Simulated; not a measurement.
# What HF and r²SCAN cost for SiN2HF2

SiN2HF2 (SMILES F.[N][N][Si]F) has 6 atoms, and is taken here as neutral and with spin multiplicity 2. A run at the r²SCAN-D4/def2-SVP level (79 basis functions) finished in 3.3 s, on 1 thread of an Intel Xeon 6975P-C (Granite Rapids). Every run below took under ten seconds.

Neighbour distances: Si–F 1.62 Å, Si–N 1.71 Å, N–N 1.16 Å, F–H 0.96 Å. No bond of normal length joins SiN2F and HF, which come within 1.60 Å. Single points, computed with an electronic-structure code. Settings: unrestricted. Each run used 1 thread of an Intel Xeon 6975P-C (Granite Rapids).
- r²SCAN-D4 (def2-SVP, 79 functions; no search from other starts): 3.3 s; energy −598.75807 hartree
- HF (STO-3G, 30 functions): 0.36 s; energy −589.64945 hartree

No ratio is drawn from the two times, since the runs differ in settings. ⟨S²⟩ of the unrestricted determinant reaches 0.91, against 0.75 for a pure spin state.

The r²SCAN-D4/def2-SVP run was launched with `dft run input.yaml --threads 1 --pin off --max-ram 2610MiB --events-out events.jsonl --progress --plain --runs-dir runs`.

Times are wall-clock times, each measured once on a host shared with other jobs, which makes it rough. The program was a development build of December 2026, and later builds may differ in speed. Unless noted, its times include a search for a lower state from other starts. Results belong to these settings; their convergence is not shown here.
